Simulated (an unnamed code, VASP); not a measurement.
PtAg at 7 levels of theory: results, times and hardware

The system is a crystal of composition PtAg. A relaxation of cell and atoms at the B3LYP level (2 atoms, 6×6×3 k mesh) took 68 s in the unnamed code, on 2 threads of an Arm Neoverse V1.

Starting cell: 2 atoms, space group P-6m2, edges of 2.783, 2.783 and 4.795 Å, angles of 90°, 90° and 120°, 16.08 Å³ per atom. Relaxations of cell and atoms, run with the unnamed code. Settings: plane waves to 420 eV with PAW; no spin polarisation.

Method   k mesh  Relaxed volume (Å³/atom)  Gap (eV)  Wall time  Hardware
PBE      6×6×4   16.46                     none      8.9 s      1 thread, Arm Neoverse V1
HF       6×6×3   17.80                     none      1.9 min    1 × NVIDIA H100 + 2 threads, AMD EPYC 7R13 (Zen 3)
B3LYP    6×6×3   17.04                     none      68 s       2 threads, Arm Neoverse V1
PBE0     6×6×3   16.04                     none      44 s       1 × NVIDIA H100 + 2 threads, AMD EPYC 7R13 (Zen 3)
PBEsol0  6×6×3   15.50                     none      32 s       1 × NVIDIA H100 + 2 threads, AMD EPYC 7R13 (Zen 3)

No ratio to PBE is drawn for B3LYP, PBE0 or PBEsol0, since the runs differ in hardware and settings.

Starting cell: 2 atoms, space group P-6m2, edges of 2.804, 2.804 and 4.847 Å, angles of 90°, 90° and 120°, 16.50 Å³ per atom. Relaxation of cell and atoms, run with the unnamed code. Settings: plane waves to 500 eV with PAW; a 24×24×12 k mesh; no spin polarisation. r²SCAN took 4.9 min on 1 thread of an Arm Neoverse V2. Result: relaxed volume 16.06 Å³/atom, no gap.

Cell: 2 atoms, space group P-6m2, edges of 2.783, 2.783 and 4.795 Å, angles of 90°, 90° and 120°, 16.08 Å³ per atom. Single points with forces and stress, computed with VASP 6.6.1. Settings: no spin polarisation.

Method  Basis                 k mesh  Gap (eV)  Pressure (GPa)  Hardware                                                 Notes
PBE     PAW (Ag, Pt), 520 eV  6×6×4   none      4.0             1 MPI rank, AMD EPYC 7R13 (Zen 3)                        also fields on a grid
HF      PAW (Ag, Pt), 400 eV  6×6×3   none      13.5            1 MPI rank, Intel Xeon Platinum 8488C (Sapphire Rapids)
HSE06   PAW (Ag, Pt), 400 eV  6×6×4   none      0.0             1 MPI rank, Intel Xeon Platinum 8488C (Sapphire Rapids)

The B3LYP run was launched with:
    dft run input.yaml --threads 2 --pin off --max-ram 5632MiB --backend cpu --events-out ev --progress --plain --runs-dir out

Each time is the wall time of a single run on a host shared with other jobs, which makes it rough. Other jobs may have used the GPU too. The times of the unnamed code are those of a development build of December 2026. Results belong to these settings; their convergence is not shown here.
